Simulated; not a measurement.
# The cost of calculations on Cd2TeSe5

The system is a crystal of composition Cd2TeSe5. A run at the r²SCAN level (8 atoms, 8×8×4 k mesh) finished in 2.2 min, on 1 thread of an Intel Xeon at 2.7 GHz. Every run below took under five minutes.

Cell: 8 atoms, space group C2/m, edges of 5.039, 5.039 and 8.384 Å, angles of 86.3°, 86.3° and 68.8°, 24.73 Å³ per atom. Single points with forces and stress, computed with an electronic-structure code. Settings: no spin polarisation. Each run used 1 thread of an Intel Xeon at 2.7 GHz.

| Method | Basis | k mesh | Gap (eV) | Pressure (GPa) | Largest force (eV/Å) | Wall time |
| --- | --- | --- | --- | --- | --- | --- |
| PBE | PAW, 420 eV | 6×6×4 | none | 0.1 | 0.093 | 41 s |
| r²SCAN | PAW, 500 eV | 8×8×4 | none | −1.4 | 0.072 | 2.2 min |

No cost ratio is given, since the runs differ in settings.

The r²SCAN run was launched with `dft run input.yaml --threads 1 --pin off --max-ram 2560MiB --backend cpu --events-out ev --progress --plain --runs-dir out`.

Each time is the wall time of a single run on a host shared with other jobs, which makes it rough. The program was a development build of December 2026, and later builds may differ in speed. The results hold for the settings shown, and need not be converged.
